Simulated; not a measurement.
How long does CCSD(T) take for HfSi9NH14Cl3?

HfSi9NH14Cl3 has 28 atoms, and is taken here as neutral and with spin multiplicity 1. A run at the CCSD(T)/def2-SVP level (271 basis functions) needed 12 s, on one NVIDIA H100 GPU and 11 threads of an AMD EPYC 7R13 (Zen 3). Every run below took under a minute.

Neighbour distances include: Hf–Cl 2.34 to 2.35 Å, Hf–Si 3.30 Å, Hf–N 1.99 Å, Si–Si 2.35 to 2.38 Å. Single points, run with an electronic-structure code. Settings: core potential. Each one ran with one NVIDIA H100 GPU and 11 threads of an AMD EPYC 7R13 (Zen 3).

Method     Basis                     Energy (hartree)  Dipole (D)  Wall time  Notes
LDA        def2-TZVPP                −4082.29408       2.11        5.4 s      also forces
PBE-D4     def2-TZVPP                −4095.87621       1.97        6.5 s      also forces
B97M-V     def2-TZVPP                −4096.78483       1.82        7.6 s      also forces
r²SCAN-D4  def2-TZVPP                −4097.47440       2.04        6.2 s      also forces
B3LYP-D4   def2-TZVPP                −4098.09247       1.98        7.9 s      also forces
PBE0-D4    def2-TZVPP                −4096.21426       2.02        6.3 s      also forces
ωB97M-V    def2-TZVPP                −4097.40075       1.92        9.9 s      also forces
B2PLYP     def2-TZVPP                −4096.12966       –           9.4 s
MP2        def2-TZVPP                −4091.68283       –           5.8 s
CCSD(T)    def2-SVP (271 functions)  −4089.93127       –           12 s

No ratio to PBE-D4/def2-TZVPP is drawn for the higher levels, because of different settings or a GPU on a shared host.

Each time is the wall time of a single run on a shared host, where other jobs can slow it. Other jobs may have used the GPU too. The times of the program are those of a development build of December 2026. Unless noted, its times include a search for a lower state from other starts. The results hold for the settings shown, and need not be converged.
